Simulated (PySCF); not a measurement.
# C7H10O at 3 levels of theory: results, times and hardware

C7H10O (SMILES CC(C)(C)c1cc1=O) has 18 atoms, and is taken here as neutral and with spin multiplicity 1. An NMR calculation at the PBE0/pcSseg-1 level (186 basis functions) took 21 s in PySCF, on 1 thread of an Arm Neoverse V2. Every run below took under a minute.

Neighbour distances: C–O 1.19 Å, C–C 1.35 to 1.54 Å, C–H 1.07 to 1.09 Å. NMR calculations, run with PySCF 2.14.0 (with in-house routines). Settings: density fitting. Each one ran with 1 thread of an Arm Neoverse V2.

| Method | Basis | Mean C shielding (ppm) | Mean H shielding (ppm) | HOMO–LUMO gap (eV) | Wall time | Notes |
| --- | --- | --- | --- | --- | --- | --- |
| B97-D | 6-31G (92 functions) | 114.7 | 30.85 | 3.99 | 11 s | continuum solvent, dimethylsulfoxide; also field gradients and a triplet excitation |
| PBE0 | pcSseg-1 (186 functions) | 98.3 | 29.66 | 5.96 | 21 s |  |
| ωB97X-D | pcSseg-1 (186 functions) | 97.7 | 29.79 | 9.70 | 29 s | also field gradients |

No ratio to B97-D/6-31G is drawn for PBE0/pcSseg-1 or ωB97X-D/pcSseg-1, since the runs differ in settings.

Times are wall-clock times, each measured once on a host shared with other jobs, which makes it rough. Results belong to these settings; their convergence is not shown here.
